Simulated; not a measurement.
What HF and r²SCAN cost for AlGe2HCl

AlGe2HCl (SMILES [Cl][Al+][Ge]#[GeH]) has 5 atoms, and is taken here with a charge of +1 and with spin multiplicity 3, which need not be its ground state. A run at the r²SCAN-D4/def2-SVP level (105 basis functions) needed 17 s, on 1 thread of an Intel Xeon at 2.5 GHz (Skylake/Cascade Lake).

Neighbour distances: Ge–Ge 2.52 Å, Al–Ge 2.49 Å, Al–Cl 1.99 Å, Ge–H 1.66 Å. Single points, computed with an electronic-structure code. Settings: unrestricted. Hardware for each run: 1 thread of an Intel Xeon at 2.5 GHz (Skylake/Cascade Lake).

Method     Basis                     Energy (hartree)  Wall time  Notes
r²SCAN-D4  def2-SVP (105 functions)  −4856.17189       17 s       no search from other starts
HF         STO-3G (55 functions)     −4797.52553       22 s

No cost ratio is given, since the runs differ in settings.

The r²SCAN-D4/def2-SVP run was launched with:
    dft run input.yaml --threads 1 --pin off --max-ram 2610MiB --events-out events.jsonl --progress --plain --runs-dir runs

Times are wall-clock times, each measured once on a shared host, where other jobs can slow it. The times of the program are those of a development build of December 2026. Unless noted, its times include a search for a lower state from other starts. The results hold for the settings shown, and need not be converged.
